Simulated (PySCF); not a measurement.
Timings for C6H9N2O: ωB97X and HSE06

C6H9N2O (SMILES Cn1ccc[n+]1C.[C-]#[O+]) has 18 atoms, and is taken here with a charge of +1 and with spin multiplicity 1. A run at the HSE06/def2-SVP level (171 basis functions) finished in 26 s in PySCF, on 1 thread of an Arm Neoverse V1. Every run below took under a minute.

Neighbour distances include: N–N 1.34 Å, C–O 1.12 Å, C–N 1.34 to 1.45 Å, C–C 1.39 Å. No bond of normal length joins C5H9N2 and CO, which come within 2.98 Å. Single points, computed with PySCF 2.14.0 (with in-house routines). Settings: density fitting. Each run used 1 thread of an Arm Neoverse V1.

Method        Basis                        Energy (hartree)  HOMO–LUMO gap (eV)  Wall time
HSE06         def2-SVP (171 functions)     −417.75746        6.34                26 s
ωB97X-D3(BJ)  ma-def2-SVP (207 functions)  −418.38135        11.50               17 s

No ratio is drawn from the two times, since the runs differ in settings.

Each time is the wall time of a single run on a shared host, where other jobs can slow it. Results belong to these settings; their convergence is not shown here.
